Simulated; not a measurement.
# How long does HSE06 take for Ta3O7F?

The system is a crystal of composition Ta3O7F. A run at the HSE06 level (11 atoms, 4×4×4 k mesh) finished in 95 s, on 4 threads of an Intel Xeon Platinum 8488C (Sapphire Rapids). Every run below took under five minutes.

Cell: 11 atoms, space group Cmmm, edges of 6.249, 6.249 and 3.843 Å, angles of 90°, 90° and 117.9°, 12.05 Å³ per atom. Single points with forces, stress and bands on a path, computed with an electronic-structure code. Settings: no spin polarisation. Each run used 4 threads of an Intel Xeon Platinum 8488C (Sapphire Rapids).

| Method | Basis | k mesh | Gap (eV) | Pressure (GPa) | Largest force (eV/Å) | Wall time | Notes |
| --- | --- | --- | --- | --- | --- | --- | --- |
| PBE | PAW, 420 eV | 6×6×6 | 2.37 | 6.0 | 0.088 | 8.0 s | also fields on a grid |
| r²SCAN | PAW, 500 eV | 6×6×6 | 2.79 | 0.0 | 0.002 | 9.5 s |  |
| HF | PAW, 420 eV | 4×4×4 | 12.27 | −1.2 | 0.219 | 2.0 min | also fields on a grid |
| HSE06 | PAW, 420 eV | 4×4×4 | 3.77 | −1.2 | 0.111 | 95 s |  |
| PBE0 | PAW, 420 eV | 4×4×4 | 4.52 | −1.1 | 0.102 | 1.7 min | also fields on a grid |

At the same numerical settings on the same kind of machine, PBE0 took about 0.83 times as long as HF. A ratio under one can come from fewer iterations or a quieter host. No ratio to HF is drawn for HSE06, since the runs differ in settings.

Starting cell: 11 atoms, space group Cmmm, edges of 6.300, 6.300 and 3.870 Å, angles of 90°, 90° and 117.9°, 12.34 Å³ per atom. Relaxations of cell and atoms, computed with an electronic-structure code. Further output: fields on a grid. Settings: no spin polarisation.

| Method | Basis | k mesh | Relaxed volume (Å³/atom) | Gap (eV) | Wall time | Hardware |
| --- | --- | --- | --- | --- | --- | --- |
| PBE-D3(BJ) | PAW, 420 eV | 6×6×8 | 12.21 | 2.34 | 33 s | 4 threads, Intel Xeon 6975P-C (Granite Rapids) |
| r²SCAN | PAW, 500 eV | 4×4×6 | 12.05 | 2.79 | 25 s | 4 threads, Intel Xeon Platinum 8488C (Sapphire Rapids) |

No ratio is drawn from the two times, since the runs differ in hardware and settings.

The HSE06 run was launched with `dft run input.yaml --threads 4 --pin off --max-ram 7372MiB --backend cpu --events-out ev --progress --plain --runs-dir out`.

Times are wall-clock times, each measured once on a shared host, where other jobs can slow it. The program was a development build of December 2026, and later builds may differ in speed. Gaps are read on the k mesh, which can miss the band edges. The results hold for the settings shown, and need not be converged.
